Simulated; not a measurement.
# Timings for Na4Cl4: PBE, CCSD(T) and more

Na4Cl4 has 8 atoms, and is taken here as neutral and with spin multiplicity 1. A run at the CCSD(T)/def2-SVP level (132 basis functions) took 23 s, on 4 threads of an AMD EPYC 7B13 (Zen 3), building on an earlier run. Every run below took under a minute.

Neighbour distances: Na–Cl 2.48 Å. Single points, computed with an electronic-structure code. Settings: no search from other starts; started from an earlier run. Each one ran with 4 threads of an AMD EPYC 7B13 (Zen 3).

| Method | Basis | Energy (hartree) | Correlation energy (hartree) | HOMO–LUMO gap (eV) | Wall time | Notes |
| --- | --- | --- | --- | --- | --- | --- |
| BLYP-D4 | def2-TZVP (276 functions) | −2490.48998 | – | 4.80 | 4.3 s |  |
| PBE-D4 | def2-TZVP (276 functions) | −2489.26862 | – | 4.92 | 4.6 s | also forces |
| r²SCAN-D4 | def2-TZVP (276 functions) | −2490.25725 | – | 5.82 | 8.0 s |  |
| CAM-B3LYP-D4 | def2-TZVP (276 functions) | −2490.52973 | – | 8.79 | 9.5 s |  |
| PBE0-D4 | def2-TZVP (276 functions) | −2489.48265 | – | 6.87 | 8.5 s |  |
| r²SCAN0-D4 | def2-TZVP (276 functions) | −2490.21980 | – | 7.43 | 13 s |  |
| MP2 | def2-TZVP (276 functions) | −2487.39574 | −1.44763 | – | 8.0 s | 24 frozen orbitals |
| CCSD(T) | def2-SVP (132 functions) | −2485.73871 | −0.62555 | – | 23 s | 24 frozen orbitals |

No ratio to PBE-D4/def2-TZVP is drawn for the higher levels, since the runs differ in settings.

The CCSD(T)/def2-SVP run was launched with `dft run in.yaml --threads 4 --pin off --events-out ev --progress --plain --max-ram 4787MiB`.

Times are wall-clock times, each measured once on a host shared with other jobs, which makes it rough. The times of the program are those of a development build of December 2026. The results hold for the settings shown, and need not be converged.
